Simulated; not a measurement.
# The cost of calculations on ZrRu2

The system is a crystal of composition ZrRu2. A relaxation of cell and atoms at the r²SCAN level (12 atoms, 6×6×4 k mesh) finished in 2.2 min, on 2 threads of an Intel Xeon 6975P-C (Granite Rapids), building on an earlier run. Every run below took under five minutes.

Starting cell: 12 atoms, space group P6_3/mmc, edges of 5.086, 5.086 and 8.417 Å, angles of 90°, 90° and 120°, 15.71 Å³ per atom. Relaxation of cell and atoms, computed with an electronic-structure code. Further output: DOS, Bader charges, populations and fields on a grid. Settings: plane waves to 500 eV with PAW; a 6×6×4 k mesh; no spin polarisation; started from an earlier run. r²SCAN took 2.2 min on 2 threads of an Intel Xeon 6975P-C (Granite Rapids). Result: relaxed volume 16.35 Å³/atom, no gap.

Starting cell: 6 atoms, space group P6_3/mmc, edges of 4.547, 4.547 and 5.583 Å, angles of 90°, 90° and 120°, 16.66 Å³ per atom. Relaxation of cell and atoms, run with an electronic-structure code. Settings: plane waves to 420 eV with PAW; a 6×6×4 k mesh; no spin polarisation. PBE took 1.7 min on 1 thread of an Intel Xeon at 2.5 GHz (Skylake/Cascade Lake). Result: relaxed volume 16.22 Å³/atom, no gap.

A busy host probably lengthened the run of PBE.

The r²SCAN run was launched with `dft run input.yaml --threads 2 --pin off --max-ram 3584MiB --backend cpu --events-out ev --progress --plain --runs-dir out`.

Each time is the wall time of a single run on a host shared with other jobs, which makes it rough. The program was a development build of December 2026, and later builds may differ in speed. Results belong to these settings; their convergence is not shown here.
